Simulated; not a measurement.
# The cost of calculations on GaNHOF

GaNHOF (SMILES O=[N][GaH][F]) has 5 atoms, and is taken here as neutral and with spin multiplicity 1. A run at the CCSD(T)/def2-TZVPP level (155 basis functions) needed 3.1 min, on 1 thread of an AMD EPYC (Zen 3). Every run below took under five minutes.

Neighbour distances: Ga–F 1.75 Å, Ga–N 2.05 Å, N–O 1.18 Å, Ga–H 1.59 Å. Single points, computed with an electronic-structure code. Each one ran with 1 thread of an AMD EPYC (Zen 3).
- r²SCAN-D4 (def2-SVP, 79 functions; no search from other starts): 4.8 s; energy −2154.66305 hartree, HOMO–LUMO gap 0.49 eV
- HF (STO-3G, 34 functions): 2.0 s; energy −2126.97264 hartree

No ratio is drawn from the two times, since the runs differ in settings. A busy host probably lengthened the run of HF/STO-3G.

Another geometry was used too. Neighbour distances: Ga–F 1.75 Å, Ga–N 2.06 Å, N–O 1.19 Å, Ga–H 1.57 Å. Single point, computed with an electronic-structure code. Settings: def2-TZVPP (155 functions). CCSD(T) (12 frozen orbitals) took 3.1 min on 1 thread of an AMD EPYC (Zen 3). Result: energy −2153.54620 hartree, correlation energy −0.93380 hartree.

Another geometry was used too. Neighbour distances: Ga–F 1.74 Å, Ga–N 1.88 Å, N–O 1.20 Å, Ga–H 1.55 Å. Single point, computed with an electronic-structure code. Settings: def2-TZVPD (180 functions). PBE0 took 31 s on 1 thread of an AMD EPYC (Zen 3). Result: energy −2154.80748 hartree.

The CCSD(T)/def2-TZVPP run was launched with `dft run input.yaml --threads 1 --pin off --max-ram 2610MiB --events-out events.jsonl --progress --plain --runs-dir runs`.

Times are wall-clock times, each measured once on a host shared with other jobs, which makes it rough. The times of the program are those of a development build of December 2026. Unless noted, its times include a search for a lower state from other starts. Results belong to these settings; their convergence is not shown here.
